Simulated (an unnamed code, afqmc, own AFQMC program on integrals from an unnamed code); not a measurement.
HfGe: results and run times by method

HfGe has 2 atoms, and is taken here as neutral and with spin multiplicity 1. A run at the CCSDTQ/def2-SVP level (64 basis functions) took 37 s in the unnamed code, on one NVIDIA H100 GPU and 2 threads of an AMD EPYC 7R13 (Zen 3).

Neighbour distances: Hf–Ge 2.37 Å. The geometry need not be a minimum. Single points, computed with the unnamed code. Settings: core potential.

Method         Basis                       Energy (hartree)  Correlation energy (hartree)  Wall time  Hardware                                            Notes
BLYP           def2-TZVPP (104 functions)  −2124.92327       –                             73 s       1 thread, Arm Neoverse V1                           unrestricted
PBE            def2-TZVPP (104 functions)  −2124.58224       –                             67 s       1 thread, Arm Neoverse V1                           unrestricted
r²SCAN         def2-TZVPP (104 functions)  −2124.87567       –                             5.1 min    1 thread, Arm Neoverse V1                           unrestricted
HF             def2-TZVPP (104 functions)  −2122.70941       –                             62 s       1 thread, Arm Neoverse V1                           unrestricted
B3LYP          def2-TZVPP (104 functions)  −2124.93191       –                             64 s       1 thread, Arm Neoverse V1                           unrestricted
PBE0           def2-TZVPP (104 functions)  −2124.58811       –                             59 s       1 thread, Arm Neoverse V1                           unrestricted
ωB97M-V        def2-TZVPP (104 functions)  −2124.66021       –                             4.3 min    1 thread, Arm Neoverse V1                           unrestricted
B2PLYP         def2-TZVPP (104 functions)  −2124.28404       –                             2.5 min    1 thread, Arm Neoverse V1                           18 frozen orbitals; unrestricted
MP2            def2-SVP (64 functions)     −2122.84472       −0.45531                      6.5 s      1 thread, Arm Neoverse V1                           9 frozen orbitals; also forces
RPA@PBE        def2-TZVPP (104 functions)  −2122.99745       −0.35672                      99 s       1 thread, Arm Neoverse V1                           18 frozen orbitals; unrestricted
MRCISD+Q(2,2)  def2-SVP (64 functions)     −2122.59506       –                             29 s       1 thread, Arm Neoverse V1                           frozen core
CCSD(T)        def2-TZVPP (104 functions)  −2122.90645       −0.24030                      12 s       1 thread, Arm Neoverse V1                           18 frozen orbitals; no search from other starts; also forces
CCSDT          def2-SVP (64 functions)     −2122.60078       −0.21137                      56 s       1 thread, Arm Neoverse V1                           18 frozen orbitals; also forces
CCSDT(Q)       def2-TZVPP (104 functions)  −2122.91026       −0.24412                      2.1 min    1 thread, Arm Neoverse V1                           18 frozen orbitals
CCSDTQ         def2-SVP (64 functions)     −2122.60329       −0.21387                      37 s       1 × NVIDIA H100 + 2 threads, AMD EPYC 7R13 (Zen 3)  18 frozen orbitals

With matching settings and hardware, CCSDT/def2-SVP took about 8.5 times as long as MP2/def2-SVP. No ratio to MP2/def2-SVP is drawn for the other higher levels, since the runs differ in hardware or settings. ⟨S²⟩ of the unrestricted determinant reaches 2.30, against 0.00 for a pure spin state. The T1 diagnostic reaches 0.056, so coupled cluster is less dependable here than usual.

Another geometry was used too. Neighbour distances: Hf–Ge 2.09 Å. The geometry need not be a minimum. Single point, run with afqmc (an in-house AFQMC program). Settings: def2-SVP (64 functions); 8 correlated electrons; integrals made beforehand. AFQMC/HF (phaseless, with the HF trial state; statistical error 2.61 millihartree) result: energy −2122.55322 hartree.

The CCSDTQ/def2-SVP run was launched with:
    dft run in.yaml --threads 2 --pin off --events-out ev --progress --plain --max-ram 16896MiB --backend cuda --devices 0, --max-vram 18GiB

Times are wall-clock times, each measured once on a host shared with other jobs, which makes it rough. Other jobs may have used the GPU too. The times of the unnamed code are those of a development build of December 2026. Unless noted, its times include a search for a lower state from other starts. Results belong to these settings; their convergence is not shown here.
